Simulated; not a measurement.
# CH2BClF2: results and run times by method

CH2BClF2 (SMILES FCB(F)Cl) has 7 atoms, and is taken here as neutral and with spin multiplicity 1. A run at the CCSD(T)/def2-SVP level (84 basis functions) finished in 3.9 s, on 1 thread of an Intel Xeon 6975P-C (Granite Rapids). Every run below took under ten seconds.

Neighbour distances include: B–Cl 1.76 Å, C–F 1.38 Å, B–F 1.31 Å, B–C 1.57 Å. Single points, computed with an electronic-structure code. Hardware for each run: 1 thread of an Intel Xeon 6975P-C (Granite Rapids).

| Method | Basis | Energy (hartree) | Correlation energy (hartree) | Wall time | Notes |
| --- | --- | --- | --- | --- | --- |
| MP2 | def2-TZVPP (194 functions) | −723.26492 | −0.94472 | 3.6 s | 9 frozen orbitals |
| CCSD(T) | def2-SVP (84 functions) | −722.60536 | −0.76415 | 3.9 s | 9 frozen orbitals |

No ratio is drawn from the two times, since the runs differ in settings.

Another geometry was used too. Neighbour distances include: B–Cl 1.71 Å, C–F 1.38 Å, B–F 1.31 Å, B–C 1.60 Å. Single point, computed with an electronic-structure code. Settings: def2-SVP (84 functions); no search from other starts. r²SCAN-D4 took 1.0 s on 1 thread of an Intel Xeon 6975P-C (Granite Rapids). Result: energy −723.63743 hartree.

The CCSD(T)/def2-SVP run was launched with `dft run input.yaml --threads 1 --pin off --max-ram 2610MiB --events-out events.jsonl --progress --plain --runs-dir runs`.

Times are wall-clock times, each measured once on a shared host, where other jobs can slow it. The times of the program are those of a development build of December 2026. Unless noted, its times include a search for a lower state from other starts. Results belong to these settings; their convergence is not shown here.
